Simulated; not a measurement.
# How long does CCSD(T) take for C2H6OSSi?

C2H6OSSi (SMILES [SiH3]OC=CS) has 11 atoms, and is taken here as neutral and with spin multiplicity 1. A run at the CCSD(T)/def2-TZVPP level (261 basis functions) needed 3.0 min, on 4 threads of an Arm Neoverse V1. Every run below took under five minutes.

Neighbour distances include: Si–O 1.66 Å, C–S 1.74 Å, C–O 1.36 Å, C–C 1.33 Å. Single points, computed with an electronic-structure code. Each one ran with 4 threads of an Arm Neoverse V1.

| Method | Basis | Energy (hartree) | Correlation energy (hartree) | HOMO–LUMO gap (eV) | Dipole (D) | Wall time | Notes |
| --- | --- | --- | --- | --- | --- | --- | --- |
| PBE-D4 | def2-TZVPP (261 functions) | −842.31410 | – | 4.02 | 1.74 | 2.9 s | also forces |
| r²SCAN-D4 | def2-TZVPP (261 functions) | −842.67919 | – | 4.64 | 1.82 | 5.5 s | also forces |
| PBE0-D4 | def2-TZVPP (261 functions) | −842.38274 | – | 5.98 | – | 3.7 s |  |
| ωB97M-V | def2-TZVPP (261 functions) | −842.70826 | – | 9.79 | 1.85 | 14 s | also forces |
| ωB97X-V | def2-TZVPP (261 functions) | −842.66078 | – | 10.23 | – | 9.0 s |  |
| B2PLYP | def2-TZVPP (261 functions) | −842.44800 | – | – | – | 7.0 s | 13 frozen orbitals |
| MP2 | def2-QZVPP (491 functions) | −841.59832 | −0.92222 | – | – | 25 s | 13 frozen orbitals |
| CCSD(T) | def2-TZVPP (261 functions) | −841.59452 | −0.94645 | – | – | 3.0 min | 13 frozen orbitals |

On like hardware and at like settings, r²SCAN-D4/def2-TZVPP took about 1.9 times as long as PBE-D4/def2-TZVPP, and ωB97M-V/def2-TZVPP about 4.6 times. No ratio to PBE-D4/def2-TZVPP is drawn for the other higher levels, since the runs differ in settings.

The CCSD(T)/def2-TZVPP run was launched with `dft run in.yaml --threads 4 --pin off --events-out ev --progress --plain --max-ram 10444MiB`.

Each time is the wall time of a single run on a shared host, where other jobs can slow it. The times of the program are those of a development build of December 2026. Unless noted, its times include a search for a lower state from other starts. The results hold for the settings shown, and need not be converged.
